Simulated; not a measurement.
# How long does PBE0 take for Bi8H12O18?

Bi8H12O18 has 38 atoms, and is taken here as neutral and with spin multiplicity 3, which need not be its ground state. A run at the PBE0-D4/def2-SVP level (520 basis functions) needed 19 s, on one NVIDIA H100 GPU and 2 threads of an AMD EPYC 7R13 (Zen 3). Every run below took under a minute.

Neighbour distances: Bi–Bi 3.35 to 3.68 Å, Bi–O 2.05 to 2.64 Å, O–H 0.97 to 1.00 Å. Single points, run with an electronic-structure code. Settings: def2-SVP (520 functions); unrestricted; no search from other starts; density fitting; core potential. Each one ran with one NVIDIA H100 GPU and 2 threads of an AMD EPYC 7R13 (Zen 3).

| Method | Energy (hartree) | Wall time | Notes |
| --- | --- | --- | --- |
| PBE-D4 | −3076.58930 | 13 s | started from an earlier run |
| PBE0-D4 | −3076.20730 | 19 s |  |

No cost ratio is given, since the runs differ in settings.

The PBE0-D4 run was launched with `dft run in.yaml --threads 2 --pin off --events-out ev --progress --plain --max-ram 22528MiB --backend cuda --devices 0, --max-vram 18GiB`.

Each time is the wall time of a single run on a host shared with other jobs, which makes it rough. Other jobs may have used the GPU too. The program was a development build of December 2026, and later builds may differ in speed. Results belong to these settings; their convergence is not shown here.
